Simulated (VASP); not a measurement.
# What PBE and HSE06 cost for BaICl

The system is a crystal of composition BaICl. A run at the HSE06 level (6 atoms, 2×2×1 k mesh) finished in 1.7 min in VASP, with 1 MPI rank on an Intel Xeon 6975P-C (Granite Rapids).

Starting cell: 6 atoms, space group P4/nmm, edges of 4.980, 4.980 and 8.520 Å, angles of 90°, 35.22 Å³ per atom. Relaxation of the atoms, computed with VASP 6.6.1. Settings: plane waves to 450 eV with PAW (Ba_sv, Cl, I); a 6×6×4 k mesh; no spin polarisation. PBE took 9.7 min with 1 MPI rank on an AMD EPYC (Zen 5). Result: gap 3.63 eV.

The cell is the same as at the start above. Single point with forces and stress, computed with VASP 6.6.1. Settings: plane waves to 400 eV with PAW (Ba_sv, Cl, I); a 2×2×1 k mesh; no spin polarisation. HSE06 took 1.7 min with 1 MPI rank on an Intel Xeon 6975P-C (Granite Rapids). Result: gap 4.66 eV, pressure 4.8 GPa, largest force 2.549 eV/Å.

The forces show that the atoms are well away from equilibrium. The time of HSE06 includes a first step with PBE, which took 7.8 s.

Each step of the HSE06 run was launched with `mpirun -np 1 vasp_std > vasp.out`.

Each time is the wall time of a single run on a host shared with other jobs, which makes it rough. Gaps are read on the k mesh, which can miss the band edges. The 2×2×1 mesh is coarse, and a denser one would cost more. Results belong to these settings; their convergence is not shown here.
